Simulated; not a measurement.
# C5H8SSe at 2 levels of theory: results, times and hardware

C5H8SSe (SMILES C=C1SCCC[Se]1) has 15 atoms, and is taken here as neutral and with spin multiplicity 1. A run at the r²SCAN-D4/def2-SVP level (160 basis functions) finished in 3.6 s, on 4 threads of an Arm Neoverse V1. Every run below took under ten seconds.

Neighbour distances: C–Se 1.92 to 1.97 Å, C–S 1.77 to 1.84 Å, C–C 1.33 to 1.52 Å, C–H 1.08 to 1.09 Å. Single points, computed with an electronic-structure code. Each run used 4 threads of an Arm Neoverse V1.

| Method | Basis | Energy (hartree) | Wall time | Notes |
| --- | --- | --- | --- | --- |
| r²SCAN-D4 | def2-SVP (160 functions) | −2994.35509 | 3.6 s | no search from other starts |
| HF | STO-3G (60 functions) | −2958.40766 | 0.32 s |  |

No ratio is drawn from the two times, since the runs differ in settings.

The r²SCAN-D4/def2-SVP run was launched with `dft run input.yaml --threads 4 --pin off --max-ram 7830MiB --events-out events.jsonl --progress --plain --runs-dir runs`.

Each time is the wall time of a single run on a shared host, where other jobs can slow it. The times of the program are those of a development build of December 2026. Unless noted, its times include a search for a lower state from other starts. Results belong to these settings; their convergence is not shown here.
